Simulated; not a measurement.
# MgHO2Cl: results and run times by method

MgHO2Cl has 5 atoms, and is taken here as neutral and with spin multiplicity 1. A run at the CCSD(T)/def2-TZVPP level (150 basis functions) needed 18 s, on 4 threads of a virtual AMD Turin. Every run below took under a minute.

Neighbour distances: Mg–Cl 2.18 Å, Mg–O 1.87 to 2.00 Å, O–O 1.49 Å, O–H 0.96 Å. The geometry need not be a minimum. Single points, computed with an electronic-structure code. Each run used 4 threads of a virtual AMD Turin.

| Method | Basis | Energy (hartree) | Correlation energy (hartree) | HOMO–LUMO gap (eV) | Wall time | Notes |
| --- | --- | --- | --- | --- | --- | --- |
| LDA | def2-TZVPP (150 functions) | −807.93304 | – | – | 0.75 s |  |
| PBE-D4 | def2-TZVPP (150 functions) | −810.97505 | – | – | 0.91 s |  |
| B97M-V | def2-TZVPP (150 functions) | −811.22574 | – | – | 2.7 s |  |
| r²SCAN-D4 | def2-TZVPP (150 functions) | −811.31098 | – | – | 1.7 s |  |
| B3LYP-D4 | def2-TZVPP (150 functions) | −811.47754 | – | – | 1.2 s |  |
| PBE0-D4 | def2-TZVPP (150 functions) | −811.02032 | – | 6.43 | 1.2 s |  |
| ωB97M-V | def2-TZVPP (150 functions) | −811.36457 | – | – | 3.5 s |  |
| B2PLYP | def2-TZVPP (150 functions) | −811.15016 | – | – | 2.4 s | 8 frozen orbitals |
| MP2 | def2-QZVPP (277 functions) | −810.51298 | −0.96385 | – | 7.5 s | 8 frozen orbitals |
| RPA@PBE | def2-TZVPP (150 functions) | −810.80279 | −1.32823 | – | 3.0 s | 8 frozen orbitals |
| CCSD(T) | def2-TZVPP (150 functions) | −810.43759 | −0.91867 | – | 18 s | 8 frozen orbitals |

At the same numerical settings on the same kind of machine, B2PLYP/def2-TZVPP took about 0.89 times as long as B97M-V/def2-TZVPP, RPA@PBE/def2-TZVPP about 1.1 times and CCSD(T)/def2-TZVPP about 6.8 times. A ratio under one can come from fewer iterations or a quieter host. No ratio to B97M-V/def2-TZVPP is drawn for MP2/def2-QZVPP, since the runs differ in settings.

The CCSD(T)/def2-TZVPP run was launched with `dft run in.yaml --threads 4 --pin off --events-out ev --progress --plain --max-ram 9574MiB`.

Each time is the wall time of a single run on a shared host, where other jobs can slow it. The times of the program are those of a development build of December 2026. Unless noted, its times include a search for a lower state from other starts. The results hold for the settings shown, and need not be converged.
